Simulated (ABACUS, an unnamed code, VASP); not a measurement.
# The cost of calculations on Pb

The system is a crystal of composition Pb. A relaxation of cell and atoms at the B3LYP level (1 atom, 5×5×5 k mesh) needed 20 s in the unnamed code, on 2 threads of an Arm Neoverse V2.

Starting cell: 1 atom, space group Fm-3m, edges of 3.500 Å, angles of 60°, 30.32 Å³ per atom. Relaxations of cell and atoms, run with the unnamed code. Settings: no spin polarisation.

| Method | Basis | k mesh | Relaxed volume (Å³/atom) | Gap (eV) | Wall time | Hardware | Notes |
| --- | --- | --- | --- | --- | --- | --- | --- |
| PBE | PAW, 420 eV | 9×9×9 | 31.88 | none | 1.6 s | 2 threads, Arm Neoverse V1 | also fields on a grid |
| r²SCAN-D3(BJ) | PAW, 500 eV | 9×9×9 | 30.36 | none | 3.1 s | 2 threads, Arm Neoverse V1 |  |
| HF | PAW, 420 eV | 5×5×5 | 33.72 | none | 37 s | 2 threads, Arm Neoverse V1 |  |
| B3LYP | PAW, 420 eV | 5×5×5 | 32.82 | none | 20 s | 2 threads, Arm Neoverse V2 |  |
| HSE06 | PAW, 420 eV | 5×5×5 | 30.62 | none | 19 s | 2 threads, Intel Xeon Platinum 8488C (Sapphire Rapids) |  |
| PBE0 | PAW, 420 eV | 5×5×5 | 30.60 | none | 21 s | 2 threads, Arm Neoverse V1 |  |

No ratio to PBE is drawn for the higher levels, since the runs differ in hardware or settings.

The cell is the same as at the start above. Single points, computed with VASP 6.6.1. Settings: plane waves to 520 eV with PAW (Pb_d); no spin polarisation.

| Method | k mesh | Gap (eV) | Pressure (GPa) |
| --- | --- | --- | --- |
| PBE-D4 | 9×9×9 | none | 0.0 |
| r²SCAN-D3(BJ) | 9×9×9 | none | 0.0 |
| HF | 5×5×5 | none | 4.8 |
| PBE0 | 7×7×7 | none | 2.9 |

Another cell: 1 atom, space group Fm-3m, edges of 3.490 Å, angles of 60°, 30.06 Å³ per atom. Single points with forces and populations, run with the unnamed code. Settings: an 11×11×11 k mesh; no spin polarisation.

| Method | Basis | Gap (eV) | Wall time | Hardware |
| --- | --- | --- | --- | --- |
| PBE | PAW, 420 eV | none | 7.1 s | 1 × NVIDIA H100 + 2 threads, AMD EPYC 7R13 (Zen 3) |
| r²SCAN | PAW, 500 eV | none | 1.8 s | 1 × NVIDIA GB300 + 8 threads, Arm Neoverse V2 |
| PBE0 | PAW, 420 eV | none | 10 s | 1 × NVIDIA H100 + 2 threads, AMD EPYC 7R13 (Zen 3) |

No ratio to PBE is drawn for r²SCAN or PBE0, because of different hardware or settings or a GPU on a shared host.

Cell: 1 atom, space group Fm-3m, edges of 3.500 Å, angles of 60°, 30.32 Å³ per atom. Single points with stress, run with ABACUS 3.10.1. Settings: no spin polarisation. Each run used 4 MPI ranks on an Intel Xeon Platinum 8488C (Sapphire Rapids).

| Method | Basis | k mesh | Gap (eV) | Pressure (GPa) |
| --- | --- | --- | --- | --- |
| PBE | unnamed-code NC PBE, 857 eV | 7×7×7 | none | 3.0 |
| M06-L | SG15 ONCV 1.2 PBE, 993 eV | 6×6×6 | none | 2.8 |

The B3LYP run was launched with `dft run input.yaml --threads 2 --pin off --max-ram 5632MiB --backend cpu --events-out ev --progress --plain --runs-dir out`.

Times are wall-clock times, each measured once on a host shared with other jobs, which makes it rough. Other jobs may have used the GPU too. The times of the unnamed code are those of a development build of December 2026. Results belong to these settings; their convergence is not shown here.
